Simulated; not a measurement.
# LiAuF6 at 2 levels of theory: results, times and hardware

The system is a crystal of composition LiAuF6. A relaxation of cell and atoms at the r²SCAN+rVV10 level (8 atoms, 6×6×4 k mesh) needed 2.0 min, on 4 threads of an Arm Neoverse V1. Every run below took under five minutes.

Starting cell: 8 atoms, space group Cm, edges of 4.193, 4.193 and 6.720 Å, angles of 93.3°, 93.3° and 89.6°, 14.72 Å³ per atom. Relaxation of cell and atoms, computed with an electronic-structure code. Settings: plane waves to 500 eV with PAW; a 6×6×4 k mesh; no spin polarisation. r²SCAN+rVV10 took 2.0 min on 4 threads of an Arm Neoverse V1. Result: relaxed volume 14.26 Å³/atom, no gap.

Starting cell: 8 atoms, space group P1, edges of 4.114, 4.200 and 6.676 Å, angles of 92.1°, 93.4° and 89.9°, 14.38 Å³ per atom. Relaxation of cell and atoms, computed with an electronic-structure code. Further output: fields on a grid. Settings: plane waves to 420 eV with PAW; a 4×4×4 k mesh; no spin polarisation. PBEsol took 2.7 min on 4 threads of an Arm Neoverse V1. Result: relaxed volume 14.66 Å³/atom, no gap.

The r²SCAN+rVV10 run was launched with `dft run input.yaml --threads 4 --pin off --max-ram 4608MiB --backend cpu --events-out ev --progress --plain --runs-dir out`.

Each time is the wall time of a single run on a shared host, where other jobs can slow it. The times of the program are those of a development build of December 2026. Results belong to these settings; their convergence is not shown here.
